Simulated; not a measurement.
# C4H7F at 2 levels of theory: results, times and hardware

C4H7F (SMILES CC=CCF) has 12 atoms, and is taken here as neutral and with spin multiplicity 3, which need not be its ground state. A run at the B3LYP/6-31G* level (89 basis functions) finished in 13 s, on 1 thread of an Arm Neoverse V2.

Neighbour distances: C–F 1.39 Å, C–C 1.33 to 1.49 Å, C–H 1.09 to 1.10 Å. Single points, computed with an electronic-structure code. Settings: unrestricted. Each run used 1 thread of an Arm Neoverse V2.
- HF (3-21G, 59 functions): 0.99 s; energy −253.42205 hartree
- B3LYP (6-31G*, 89 functions): 13 s; energy −256.28351 hartree

No cost ratio is given, since the runs differ in settings.

The B3LYP/6-31G* run was launched with `dft run molecule.yaml --threads 1 --pin off --max-ram 2610MiB --events-out events.jsonl --progress --plain --runs-dir runs`.

Each time is the wall time of a single run on a host shared with other jobs, which makes it rough. The program was a development build of December 2026, and later builds may differ in speed. Unless noted, its times include a search for a lower state from other starts. Results belong to these settings; their convergence is not shown here.
